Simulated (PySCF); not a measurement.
# The cost of calculations on C5H6O5

C5H6O5 (SMILES CC(=O)OC(=O)COC=O) has 16 atoms, and is taken here as neutral and with spin multiplicity 1. An NMR calculation at the PBE0/pcSseg-1 level (200 basis functions) finished in 30 s in PySCF, on 1 thread of an Arm Neoverse V2.

Neighbour distances: C–O 1.19 to 1.42 Å, C–C 1.50 to 1.53 Å, C–H 1.09 to 1.10 Å. NMR calculations, run with PySCF 2.14.0 (with in-house routines). Settings: density fitting. Each run used 1 thread of an Arm Neoverse V2.
- PW91 (def2-SVP, 170 functions): 29 s; mean C shielding 82.9 ppm, mean H shielding 27.94 ppm, HOMO–LUMO gap 4.30 eV
- PBE0 (pcSseg-1, 200 functions; also field gradients): 30 s; mean C shielding 68.4 ppm, mean H shielding 27.69 ppm, HOMO–LUMO gap 7.08 eV
- mPW1PW91 (pcSseg-1, 200 functions; also field gradients): 28 s; mean C shielding 67.5 ppm, mean H shielding 27.74 ppm, HOMO–LUMO gap 7.10 eV

No ratio to PW91/def2-SVP is drawn for PBE0/pcSseg-1 or mPW1PW91/pcSseg-1, since the runs differ in settings.

Each time is the wall time of a single run on a host shared with other jobs, which makes it rough. Results belong to these settings; their convergence is not shown here.
